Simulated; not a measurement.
# C3H4ClGeNO at 3 levels of theory: results, times and hardware

C3H4ClGeNO (SMILES Clc1nco[c]1[GeH3]) has 11 atoms, and is taken here as neutral and with spin multiplicity 1. A run at the CCSD(T)/def2-SVP level (140 basis functions) finished in 1.7 min, on 2 threads of an Intel Xeon at 2.5 GHz (Skylake/Cascade Lake).

Neighbour distances include: Ge–C 1.95 Å, C–Cl 1.72 Å, C–O 1.35 to 1.38 Å, C–N 1.29 to 1.37 Å. Single points, run with an electronic-structure code. Hardware for each run: 2 threads of an Intel Xeon at 2.5 GHz (Skylake/Cascade Lake).
- MP2 (def2-TZVPP, 301 functions; 19 frozen orbitals): 47 s; energy −2781.52177 hartree, correlation energy −1.34421 hartree
- CCSD(T) (def2-SVP, 140 functions; 19 frozen orbitals): 1.7 min; energy −2780.63997 hartree, correlation energy −1.16901 hartree

No cost ratio is given, since the runs differ in settings.

Another geometry was used too. Neighbour distances include: Ge–C 1.93 Å, C–Cl 1.69 Å, C–O 1.33 to 1.36 Å, C–N 1.29 to 1.36 Å. Single point, computed with an electronic-structure code. Settings: def2-SVP (140 functions); no search from other starts. r²SCAN-D4 took 6.6 s on 2 threads of an Intel Xeon at 2.5 GHz (Skylake/Cascade Lake). Result: energy −2783.11700 hartree, HOMO–LUMO gap 4.83 eV.

The CCSD(T)/def2-SVP run was launched with `dft run input.yaml --threads 2 --pin off --max-ram 5220MiB --events-out events.jsonl --progress --plain --runs-dir runs`.

Times are wall-clock times, each measured once on a shared host, where other jobs can slow it. The times of the program are those of a development build of December 2026. Unless noted, its times include a search for a lower state from other starts. The results hold for the settings shown, and need not be converged.
